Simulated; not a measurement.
# The cost of calculations on CH3F2Sc

CH3F2Sc has 7 atoms, and is taken here as neutral and with spin multiplicity 1. A run at the r²SCAN-D4/def2-SVP level (88 basis functions) finished in 2.2 s, on 2 threads of an Arm Neoverse V2. Every run below took under ten seconds.

Neighbour distances include: Sc–F 2.07 Å, Sc–C 2.41 Å, C–F 1.49 Å, Sc–H 1.78 to 1.79 Å. Single points, computed with an electronic-structure code. Hardware for each run: 2 threads of an Arm Neoverse V2.

| Method | Basis | Energy (hartree) | HOMO–LUMO gap (eV) | Wall time | Notes |
| --- | --- | --- | --- | --- | --- |
| r²SCAN-D4 | def2-SVP (88 functions) | −999.77542 | 2.34 | 2.2 s | no search from other starts |
| HF | STO-3G (36 functions) | −987.39747 | – | 0.16 s |  |

No ratio is drawn from the two times, since the runs differ in settings.

The r²SCAN-D4/def2-SVP run was launched with `dft run input.yaml --threads 2 --pin off --max-ram 5220MiB --events-out events.jsonl --progress --plain --runs-dir runs`.

Each time is the wall time of a single run on a shared host, where other jobs can slow it. The program was a development build of December 2026, and later builds may differ in speed. Unless noted, its times include a search for a lower state from other starts. Results belong to these settings; their convergence is not shown here.
